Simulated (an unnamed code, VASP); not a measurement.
# The cost of calculations on YW2AgO8

The system is a periodic cell of composition YW2AgO8. A run at the r²SCAN level (24 atoms, 4×4×2 k mesh) took 3.0 min in the unnamed code, on 1 thread of an Arm Neoverse V1.

Cell: 24 atoms, space group P2/c, edges of 5.243, 6.000 and 11.363 Å, angles of 90°, 114.5° and 90°, 13.55 Å³ per atom. Single points with forces, stress, populations, fields on a grid and field gradients, run with the unnamed code. Settings: a 4×4×2 k mesh; no spin polarisation. Hardware for each run: 1 thread of an Arm Neoverse V1.
- PBE (plane waves to 420 eV with PAW): 1.8 min; gap 1.78 eV, pressure −5.4 GPa, largest force 1.028 eV/Å
- r²SCAN (plane waves to 500 eV with PAW): 3.0 min; gap 1.99 eV, pressure −10.5 GPa, largest force 1.543 eV/Å

No ratio is drawn from the two times, since the runs differ in settings. The forces show that the atoms are well away from equilibrium.

The cell is the same as above. Single point with forces, stress and field gradients, computed with VASP 6.6.1. Settings: plane waves to 580 eV with PAW (Ag, O, W_sv, Y_sv); a 4×4×2 k mesh; no spin polarisation. r²SCAN result: gap 1.96 eV, pressure −9.1 GPa, largest force 1.165 eV/Å.

The forces show that the atoms are well away from equilibrium.

The r²SCAN (unnamed code) run was launched with `dft run input.yaml --threads 1 --pin off --max-ram 2560MiB --backend cpu --events-out ev --progress --plain --runs-dir out`.

Each time is the wall time of a single run on a shared host, where other jobs can slow it. The times of the unnamed code are those of a development build of December 2026. Gaps are read on the k mesh, which can miss the band edges. Results belong to these settings; their convergence is not shown here.
